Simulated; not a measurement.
# CBrClSi at 6 levels of theory: results, times and hardware

CBrClSi has 4 atoms, and is taken here as neutral and with spin multiplicity 1. A run at the CCSD(T)/def2-TZVPP level (163 basis functions) finished in 38 s, on 2 threads of an Intel Xeon Platinum 8259CL (Cascade Lake). Every run below took under a minute.

Neighbour distances: Si–Br 2.57 Å, C–Br 2.03 Å, C–Cl 1.67 Å, Si–C 1.71 Å. Single points, run with an electronic-structure code. Settings: def2-TZVPP (163 functions). Hardware for each run: 2 threads of an Intel Xeon Platinum 8259CL (Cascade Lake).
- PBE-D4: 2.1 s; energy −3361.15088 hartree
- r²SCAN-D4: 4.3 s; energy −3361.80959 hartree
- B3LYP-D4: 3.4 s; energy −3361.97133 hartree
- PBE0-D4: 3.3 s; energy −3361.29182 hartree, HOMO–LUMO gap 4.10 eV
- ωB97M-V: 10 s; energy −3361.71144 hartree
- CCSD(T) (20 frozen orbitals): 38 s; energy −3359.43131 hartree, correlation energy −0.78701 hartree

On like hardware and at like settings, r²SCAN-D4 took about 2.1 times as long as PBE-D4, ωB97M-V about 4.9 times and CCSD(T) about 18 times.

The CCSD(T) run was launched with `dft run in.yaml --threads 2 --pin off --events-out ev --progress --plain --max-ram 4352MiB`.

Times are wall-clock times, each measured once on a shared host, where other jobs can slow it. The times of the program are those of a development build of December 2026. Unless noted, its times include a search for a lower state from other starts. Results belong to these settings; their convergence is not shown here.
